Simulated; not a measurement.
# The cost of calculations on Ag32O15

The system is a supercell of composition Ag32O15. A run at the HSE06 level (47 atoms, 1×1×1 shifted k mesh) needed 25 s, on one NVIDIA GB300 GPU and 8 threads of an Arm Neoverse V2. Every run below took under a minute.

Cell: 47 atoms, edges of 9.415 Å, angles of 90°, 17.76 Å³ per atom. Single point with forces, populations and analysis of states, computed with an electronic-structure code. Settings: plane waves to 420 eV with PAW; a 1×1×1 shifted k mesh; no spin polarisation; symmetry off. HSE06 took 25 s on one NVIDIA GB300 GPU and 8 threads of an Arm Neoverse V2. Result: gap 2.08 eV, largest force 0.184 eV/Å.

Starting cell: 47 atoms, edges of 9.415 Å, angles of 90°, 17.76 Å³ per atom. Its atoms' positions may differ from those above. Relaxation of the atoms, computed with an electronic-structure code. Further output: populations. Settings: plane waves to 420 eV with PAW; a 1×1×1 shifted k mesh; no spin polarisation; symmetry off. PBEsol took 9.1 s on one NVIDIA GB300 GPU and 8 threads of an Arm Neoverse V2. Result: gap 0.91 eV.

The HSE06 run was launched with `dft run in.yaml --threads 8 --pin off --max-ram 118750MiB --runs-dir r --events-out ev --progress --plain --backend cuda --devices 0,`.

Times are wall-clock times, each measured once on a shared host, where other jobs can slow it. Other jobs may have used the GPU too. The program was a development build of December 2026, and later builds may differ in speed. Gaps lie between the cell's highest filled and lowest empty level on the k mesh. Results belong to these settings; their convergence is not shown here.
